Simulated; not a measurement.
SrPbTe2 at 2 levels of theory: results, times and hardware

The system is a crystal of composition SrPbTe2. A run at the HSE06 level (4 atoms, 4×4×4 k mesh) took 45 s, on 4 threads of an Arm Neoverse V1. Every run below took under a minute.

Cell: 4 atoms, space group R-3m, edges of 8.142 Å, angles of 33.5°, 36.54 Å³ per atom. Single points with forces and stress, computed with an electronic-structure code. Settings: a 4×4×4 k mesh; no spin polarisation. Each one ran with 4 threads of an Arm Neoverse V1.

Method  Basis        Gap (eV)  Pressure (GPa)  Largest force (eV/Å)  Wall time  Notes
r²SCAN  PAW, 500 eV  1.97      0.0             0.003                 4.1 s      also fields on a grid
HSE06   PAW, 420 eV  2.14      −0.2            0.022                 45 s

No ratio is drawn from the two times, since the runs differ in settings.

The HSE06 run was launched with:
    dft run input.yaml --threads 4 --pin off --max-ram 3686MiB --backend cpu --events-out ev --progress --plain --runs-dir out

Times are wall-clock times, each measured once on a host shared with other jobs, which makes it rough. The times of the program are those of a development build of December 2026. Gaps are read on the k mesh, which can miss the band edges. Results belong to these settings; their convergence is not shown here.
